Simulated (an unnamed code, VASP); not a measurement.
# The cost of calculations on ZrTiO4

The system is a crystal of composition ZrTiO4. A relaxation of cell and atoms at the r²SCAN+rVV10 level (6 atoms, 6×6×6 k mesh) needed 1.8 h in VASP, with 1 MPI rank on an Intel Xeon.

Starting cell: 6 atoms, space group I-42m, edges of 4.596 Å, angles of 104.6°, 112° and 111.9°, 12.39 Å³ per atom. Relaxation of cell and atoms, run with VASP 6.6.1. Settings: plane waves to 660 eV with PAW (O, Ti_sv, Zr_sv); a 6×6×6 k mesh; no spin polarisation. r²SCAN+rVV10 took 1.8 h with 1 MPI rank on an Intel Xeon. Result: relaxed volume 11.99 Å³/atom, gap 2.16 eV.

The time of r²SCAN+rVV10 includes a first relaxation with PBE, which took 17 min.

Starting cell: 6 atoms, space group I222, edges of 4.760 Å, angles of 128.6°, 122.7° and 80.5°, 11.40 Å³ per atom. Relaxation of cell and atoms, computed with the unnamed code. Settings: plane waves to 420 eV with PAW; an 8×8×8 k mesh; no spin polarisation; PBEsol. Result: relaxed volume 12.39 Å³/atom, gap 1.98 eV.

Each step of the r²SCAN+rVV10 run was launched with `mpirun -np 1 vasp_std > vasp.out`.

Times are wall-clock times, each measured once on a host shared with other jobs, which makes it rough. The unnamed code was a development build of December 2026. Gaps are read on the k mesh, which can miss the band edges. The results hold for the settings shown, and need not be converged.
